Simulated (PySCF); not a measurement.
# Timings for GdH3S3: TPSS and M06-L

GdH3S3 has 7 atoms, and is taken here with a charge of −1 and with spin multiplicity 1. A run at the M06-L level (100 basis functions) took 11 s in PySCF, on 2 threads of an Arm Neoverse N1, building on an earlier run. Every run below took under a minute.

Neighbour distances: Gd–S 2.84 Å, S–H 1.35 Å. Single points with forces, run with PySCF 2.14.0. Settings: Gd lcecp-0-SVP with ECP54, S def2-SVP, H def2-SVP (100 functions); density fitting; 8 f electrons in the core, outside the multiplicity; started from an earlier run. Each one ran with 2 threads of an Arm Neoverse N1.
- M06-L: 11 s; energy −1226.14199 hartree, HOMO–LUMO gap 4.30 eV
- TPSS: 11 s; energy −1226.20136 hartree, HOMO–LUMO gap 3.47 eV

No cost ratio is given, because of a start from an earlier run.

The M06-L run was launched with `OMP_NUM_THREADS=2 python run.py`.

Times are wall-clock times, each measured once on a host shared with other jobs, which makes it rough. Results belong to these settings; their convergence is not shown here.
